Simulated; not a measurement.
# Timings for CdSiH4O2: HF and r²SCAN

CdSiH4O2 has 8 atoms, and is taken here as neutral and with spin multiplicity 3, which need not be its ground state. A run at the r²SCAN-D4/def2-SVP level (97 basis functions) took 2.5 s, on 2 threads of an Intel Xeon Platinum 8488C (Sapphire Rapids). Every run below took under ten seconds.

Neighbour distances: Si–O 1.64 Å, Cd–H 2.12 Å, Si–H 1.46 Å, O–H 0.96 Å. No bond of normal length joins CdH and SiH3O2, which come within 2.79 Å. Single points, computed with an electronic-structure code. Settings: unrestricted. Each one ran with 2 threads of an Intel Xeon Platinum 8488C (Sapphire Rapids).
- r²SCAN-D4 (def2-SVP, 97 functions; no search from other starts; core potential): 2.5 s; energy −609.78856 hartree
- HF (STO-3G, 50 functions): 1.4 s; energy −5847.05768 hartree

No ratio is drawn from the two times, since the runs differ in settings.

The r²SCAN-D4/def2-SVP run was launched with `dft run input.yaml --threads 2 --pin off --max-ram 5220MiB --events-out events.jsonl --progress --plain --runs-dir runs`.

Each time is the wall time of a single run on a host shared with other jobs, which makes it rough. The times of the program are those of a development build of December 2026. Unless noted, its times include a search for a lower state from other starts. Results belong to these settings; their convergence is not shown here.
